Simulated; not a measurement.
# How long does CCSD(T) take for CH5AsOSi?

CH5AsOSi (SMILES O=C([SiH3])[AsH2]) has 9 atoms, and is taken here as neutral and with spin multiplicity 1. A run at the CCSD(T)/def2-TZVPP level (222 basis functions) finished in 2.1 min, on 4 threads of an Arm Neoverse V1.

Neighbour distances include: C–As 2.03 Å, Si–C 1.93 Å, C–O 1.20 Å, As–H 1.52 Å. Single points, run with an electronic-structure code. Hardware for each run: 4 threads of an Arm Neoverse V1.

| Method | Basis | Energy (hartree) | Correlation energy (hartree) | HOMO–LUMO gap (eV) | Dipole (D) | Wall time | Notes |
| --- | --- | --- | --- | --- | --- | --- | --- |
| PBE-D4 | def2-TZVPP (222 functions) | −2641.11153 | – | 2.55 | 1.71 | 2.3 s | also forces |
| r²SCAN-D4 | def2-TZVPP (222 functions) | −2641.62744 | – | 2.93 | 1.83 | 4.2 s | also forces |
| PBE0-D4 | def2-TZVPP (222 functions) | −2641.20155 | – | 4.81 | – | 3.0 s |  |
| ωB97M-V | def2-TZVPP (222 functions) | −2641.52510 | – | 9.12 | 1.93 | 12 s | also forces |
| ωB97X-V | def2-TZVPP (222 functions) | −2641.43009 | – | 9.31 | – | 7.5 s |  |
| B2PLYP | def2-TZVPP (222 functions) | −2641.14266 | – | – | – | 5.5 s | 16 frozen orbitals |
| MP2 | def2-QZVPP (423 functions) | −2639.95630 | −1.10564 | – | – | 21 s | 16 frozen orbitals |
| CCSD(T) | def2-TZVPP (222 functions) | −2639.64488 | −0.85377 | – | – | 2.1 min | 16 frozen orbitals |

On like hardware and at like settings, r²SCAN-D4/def2-TZVPP took about 1.8 times as long as PBE-D4/def2-TZVPP, and ωB97M-V/def2-TZVPP about 5.1 times. No ratio to PBE-D4/def2-TZVPP is drawn for the other higher levels, since the runs differ in settings.

The CCSD(T)/def2-TZVPP run was launched with `dft run in.yaml --threads 4 --pin off --events-out ev --progress --plain --max-ram 10444MiB`.

Each time is the wall time of a single run on a shared host, where other jobs can slow it. The program was a development build of December 2026, and later builds may differ in speed. Unless noted, its times include a search for a lower state from other starts. The results hold for the settings shown, and need not be converged.
